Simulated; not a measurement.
# The cost of calculations on PNH4O2

PNH4O2 (SMILES NP(O)O) has 8 atoms, and is taken here as neutral and with spin multiplicity 1. A run at the CCSD(T)/def2-TZVPP level (191 basis functions) finished in 1.7 min, on 2 threads of an AMD EPYC.

Neighbour distances: P–O 1.64 to 1.65 Å, P–N 1.67 Å, O–H 0.96 Å, N–H 1.01 Å. Single points, computed with an electronic-structure code. Each one ran with 2 threads of an AMD EPYC.

| Method | Basis | Energy (hartree) | Correlation energy (hartree) | HOMO–LUMO gap (eV) | Dipole (D) | Wall time | Notes |
| --- | --- | --- | --- | --- | --- | --- | --- |
| LDA | def2-TZVPP (191 functions) | −546.34769 | – | 5.40 | – | 2.2 s |  |
| revPBE-D4 | def2-TZVPP (191 functions) | −549.01508 | – | 5.47 | – | 3.2 s |  |
| B97M-V | def2-TZVPP (191 functions) | −548.98606 | – | 6.06 | – | 11 s |  |
| r²SCAN-D4 | def2-TZVPP (191 functions) | −549.00497 | – | 6.14 | 0.44 | 7.0 s | also forces |
| BHLYP-D4 | def2-TZVPP (191 functions) | −549.02957 | – | 9.64 | – | 4.4 s |  |
| HSE06-D4 | def2-TZVPP (191 functions) | −548.76835 | – | 6.87 | – | 5.5 s |  |
| PBE0-D4 | def2-TZVPP (191 functions) | −548.78485 | – | 7.64 | – | 4.9 s |  |
| PBE-QIDH | def2-TZVPP (191 functions) | −548.66895 | – | – | – | 8.6 s | 8 frozen orbitals |
| MP2 | def2-QZVPP (361 functions) | −548.35245 | −0.91398 | – | – | 38 s | 8 frozen orbitals |
| RPA@PBE | def2-TZVPP (191 functions) | −548.68381 | −1.31964 | – | – | 8.1 s | 8 frozen orbitals |
| CCSD(T) | def2-TZVPP (191 functions) | −548.31557 | −0.89828 | – | – | 1.7 min | 8 frozen orbitals |

At the same numerical settings on the same kind of machine, PBE-QIDH/def2-TZVPP took about 3.8 times as long as LDA/def2-TZVPP, RPA@PBE/def2-TZVPP about 3.6 times and CCSD(T)/def2-TZVPP about 47 times. No ratio to LDA/def2-TZVPP is drawn for r²SCAN-D4/def2-TZVPP or MP2/def2-QZVPP, since the runs differ in settings.

The CCSD(T)/def2-TZVPP run was launched with `dft run in.yaml --threads 2 --pin off --events-out ev --progress --plain --max-ram 4352MiB`.

Each time is the wall time of a single run on a host shared with other jobs, which makes it rough. The program was a development build of December 2026, and later builds may differ in speed. Unless noted, its times include a search for a lower state from other starts. Results belong to these settings; their convergence is not shown here.
